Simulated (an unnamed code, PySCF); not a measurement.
# How long does CCSD(T) take for CH8B2?

CH8B2 has 11 atoms, and is taken here as neutral and with spin multiplicity 1. A run at the CCSD(T)/def2-TZVPP level (205 basis functions) needed 22 s in the unnamed code, on 4 threads of an Arm Neoverse V1, building on an earlier run.

Neighbour distances: B–C 1.57 Å, B–B 1.77 Å, C–H 1.09 Å, B–H 1.19 to 1.34 Å. Single points, computed with the unnamed code. Settings: no search from other starts. Each one ran with 4 threads of an Arm Neoverse V1.

| Method | Basis | Energy (hartree) | Correlation energy (hartree) | HOMO–LUMO gap (eV) | Wall time | Notes |
| --- | --- | --- | --- | --- | --- | --- |
| PBE-D4 | def2-TZVP (141 functions) | −92.47741 | – | 6.03 | 1.6 s | started from an earlier run |
| revPBE-D4 | def2-TZVP (141 functions) | −92.62284 | – | 6.10 | 0.85 s | started from an earlier run |
| r²SCAN-D4 | def2-TZVP (141 functions) | −92.56815 | – | 6.70 | 1.8 s | started from an earlier run |
| HF | STO-3G (23 functions) | −90.75352 | – | 18.75 | 0.10 s |  |
| B3LYP-D4 | def2-TZVP (141 functions) | −92.66223 | – | 8.08 | 1.4 s | started from an earlier run |
| HSE06-D4 | def2-TZVP (141 functions) | −92.50009 | – | 7.65 | 0.95 s | started from an earlier run |
| PBE0-D4 | def2-TZVP (141 functions) | −92.50794 | – | 8.44 | 0.95 s | started from an earlier run |
| B2PLYP | def2-TZVP (141 functions) | −92.52245 | – | – | 1.3 s | 3 frozen orbitals; started from an earlier run |
| MP2 | def2-TZVP (141 functions) | −92.31283 | −0.41673 | – | 0.70 s | 3 frozen orbitals; started from an earlier run |
| RPA@PBE | def2-TZVP (141 functions) | −92.63459 | −0.76646 | – | 1.9 s | 3 frozen orbitals; started from an earlier run |
| CCSD(T) | def2-TZVPP (205 functions) | −92.39873 | −0.50067 | – | 22 s | 3 frozen orbitals; started from an earlier run |

No ratio to PBE-D4/def2-TZVP is drawn for the higher levels, because of different settings or a start from an earlier run.

Another geometry was used too. Neighbour distances: B–C 1.60 Å, B–B 1.82 Å, C–H 1.09 Å, B–H 1.17 to 1.33 Å. NMR calculations, run with PySCF 2.14.0 (with in-house routines). Settings: pcSseg-1 (91 functions); density fitting; continuum solvent, chloroform. Hardware for each run: 1 thread of an Arm Neoverse V2.

| Method | Mean C shielding (ppm) | Mean H shielding (ppm) | HOMO–LUMO gap (eV) |
| --- | --- | --- | --- |
| PBE | 176.7 | 29.74 | 5.91 |
| PBE0 | 182.2 | 29.98 | 8.33 |

At the same numerical settings on the same kind of machine, PBE0 took about as long as PBE.

The CCSD(T)/def2-TZVPP run was launched with `dft run in.yaml --threads 4 --pin off --events-out ev --progress --plain --max-ram 3916MiB`.

Times are wall-clock times, each measured once on a shared host, where other jobs can slow it. The times of the unnamed code are those of a development build of December 2026. Results belong to these settings; their convergence is not shown here.
